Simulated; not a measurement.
# Timings for Li4F4: PBE, PBE0 and more

Li4F4 has 8 atoms, and is taken here as neutral and with spin multiplicity 3, which need not be its ground state. A run at the PBE0-D4/def2-TZVP level (180 basis functions) took 11 s, on 4 threads of an Arm Neoverse V2.

Neighbour distances: Li–F 1.69 Å, Li–Li 3.04 Å. Single points, run with an electronic-structure code. Settings: def2-TZVP (180 functions); unrestricted; no search from other starts. Each one ran with 4 threads of an Arm Neoverse V2.
- PBE-D4 (started from an earlier run): 6.0 s; energy −429.40442 hartree
- r²SCAN-D4 (started from an earlier run): 15 s; energy −429.66874 hartree
- PBE0-D4: 11 s; energy −429.37123 hartree

No ratio to PBE-D4 is drawn for r²SCAN-D4 or PBE0-D4, because of different settings or a start from an earlier run.

The PBE0-D4 run was launched with `dft run in.yaml --threads 4 --pin off --events-out ev --progress --plain --max-ram 3916MiB`.

Times are wall-clock times, each measured once on a shared host, where other jobs can slow it. The program was a development build of December 2026, and later builds may differ in speed. Results belong to these settings; their convergence is not shown here.
